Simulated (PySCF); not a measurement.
# Timings for C4H7FSi: PBE, B3LYP and more

C4H7FSi (SMILES FC=C1CC[SiH2]1) has 13 atoms, and is taken here as neutral and with spin multiplicity 1. An NMR calculation at the B3LYP/pcSseg-1 level (144 basis functions) needed 13 s in PySCF, on 1 thread of an Arm Neoverse V1. Every run below took under a minute.

Neighbour distances include: Si–C 1.87 to 1.90 Å, C–F 1.33 Å, C–C 1.33 to 1.56 Å, Si–H 1.50 Å. NMR calculations, computed with PySCF 2.14.0 (with in-house routines). Settings: pcSseg-1 (144 functions); density fitting. Each run used 1 thread of an Arm Neoverse V1.
- LDA: 17 s; mean C shielding 101.5 ppm, mean H shielding 26.95 ppm, HOMO–LUMO gap 4.68 eV
- PBE: 20 s; mean C shielding 102.9 ppm, mean H shielding 27.41 ppm, HOMO–LUMO gap 4.73 eV
- B3LYP: 13 s; mean C shielding 100.8 ppm, mean H shielding 27.73 ppm, HOMO–LUMO gap 6.43 eV
- LC-ωPBE: 24 s; mean C shielding 111.1 ppm, mean H shielding 27.81 ppm, HOMO–LUMO gap 11.75 eV
- PBE0: 12 s; mean C shielding 107.2 ppm, mean H shielding 27.58 ppm, HOMO–LUMO gap 6.84 eV

At the same numerical settings on the same kind of machine, B3LYP took about 0.67 times as long as PBE. A ratio under one can come from fewer iterations or a quieter host. No ratio to PBE is drawn for LC-ωPBE or PBE0, because of possibly different loads on the hosts.

Times are wall-clock times, each measured once on a shared host, where other jobs can slow it. Results belong to these settings; their convergence is not shown here.
